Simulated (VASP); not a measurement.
# Timings for NdCo5: PBE and r²SCAN

The system is a crystal of composition NdCo5. A run at the r²SCAN+U level (6 atoms, 4×4×5 k mesh) took 18 min in VASP, with 1 MPI rank on an AMD EPYC 9R14 (Zen 4).

Cell: 6 atoms, space group P6/mmm, edges of 5.010, 5.010 and 3.960 Å, angles of 90°, 90° and 120°, 14.35 Å³ per atom. Single points with forces and stress, run with VASP 6.6.1.

| Method | Basis | k mesh | Gap (eV) | Pressure (GPa) | Net moment (μB) | Wall time | Hardware | Notes |
| --- | --- | --- | --- | --- | --- | --- | --- | --- |
| PBE+U | PAW (Co, Nd), 600 eV | 6×6×6 | none | −0.8 | 7.64 | 20 min | 1 MPI rank, Intel Xeon Platinum 8488C (Sapphire Rapids) | U = 3.32 eV on Co, 3.8 eV on Nd; spin-polarised; also populations |
| r²SCAN+U | PAW (Co, Nd), 800 eV | 4×4×5 | none | −18.0 | – | 18 min | 1 MPI rank, AMD EPYC 9R14 (Zen 4) | U = 2.4 eV on Co, 1.6 eV on Nd; no spin polarisation |

No cost ratio is given, since the runs differ in hardware and settings. The time of r²SCAN+U includes a first step with PBE, which took 4.3 min.

Each step of the r²SCAN+U run was launched with `mpirun -np 1 vasp_std > vasp.out`.

Times are wall-clock times, each measured once on a shared host, where other jobs can slow it. Some runs may not have reached the lowest state. The results hold for the settings shown, and need not be converged.
